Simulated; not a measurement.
# Timings for GeHSe: PBE, CCSDTQ and more

GeHSe has 3 atoms, and is taken here with a charge of +1 and with spin multiplicity 3, which need not be its ground state. A run at the CCSDTQ/cc-pVDZ level (59 basis functions) needed 2.3 min, on one NVIDIA H100 GPU and 2 threads of an AMD EPYC 7R13 (Zen 3). Every run below took under five minutes.

Neighbour distances: Ge–Se 2.34 Å, Se–H 1.48 Å. Single points, computed with an electronic-structure code. Settings: cc-pVDZ (59 functions); unrestricted.

| Method | Energy (hartree) | Correlation energy (hartree) | Wall time | Hardware | Notes |
| --- | --- | --- | --- | --- | --- |
| BLYP | −4478.83708 | – | 13 s | 1 thread, AMD EPYC 7R13 (Zen 3) |  |
| PBE | −4478.05896 | – | 13 s | 1 thread, AMD EPYC 7R13 (Zen 3) |  |
| r²SCAN | −4478.70328 | – | 37 s | 1 thread, AMD EPYC 7R13 (Zen 3) | also forces |
| HF | −4475.41729 | – | 11 s | 1 thread, AMD EPYC 7R13 (Zen 3) |  |
| B3LYP | −4478.81429 | – | 15 s | 1 thread, AMD EPYC 7R13 (Zen 3) |  |
| PBE0 | −4478.18504 | – | 12 s | 1 thread, AMD EPYC 7R13 (Zen 3) | also forces |
| ωB97M-V | −4478.48363 | – | 46 s | 1 thread, AMD EPYC 7R13 (Zen 3) | also forces |
| B2PLYP | −4477.88953 | – | 13 s | 1 thread, AMD EPYC 7R13 (Zen 3) | 28 frozen orbitals |
| RPA@PBE | −4475.67896 | −0.30209 | 20 s | 1 thread, AMD EPYC 7R13 (Zen 3) | 28 frozen orbitals |
| CCSD(T) | −4475.59865 | −0.18744 | 36 s | 1 thread, AMD EPYC 7R13 (Zen 3) | 28 frozen orbitals; also forces |
| CCSDT(Q) | −4475.60059 | −0.18937 | 57 s | 1 thread, AMD EPYC 7R13 (Zen 3) | 28 frozen orbitals |
| CCSDTQ | −4475.60055 | −0.18933 | 2.3 min | 1 × NVIDIA H100 + 2 threads, AMD EPYC 7R13 (Zen 3) | 28 frozen orbitals |

No ratio to PBE is drawn for the higher levels, because of different hardware or settings or searches for a lower state. Some correlated runs don't start from the lowest Hartree–Fock determinant. CCSDTQ lies 1.90 millihartree below CCSD(T). A busy host probably lengthened the run of CCSDTQ.

The CCSDTQ run was launched with `dft run in.yaml --threads 2 --pin off --events-out ev --progress --plain --max-ram 24576MiB --backend cuda --devices 0, --max-vram 18GiB`.

Times are wall-clock times, each measured once on a shared host, where other jobs can slow it. Other jobs may have used the GPU too. The times of the program are those of a development build of December 2026. Unless noted, its times include a search for a lower state from other starts. Results belong to these settings; their convergence is not shown here.
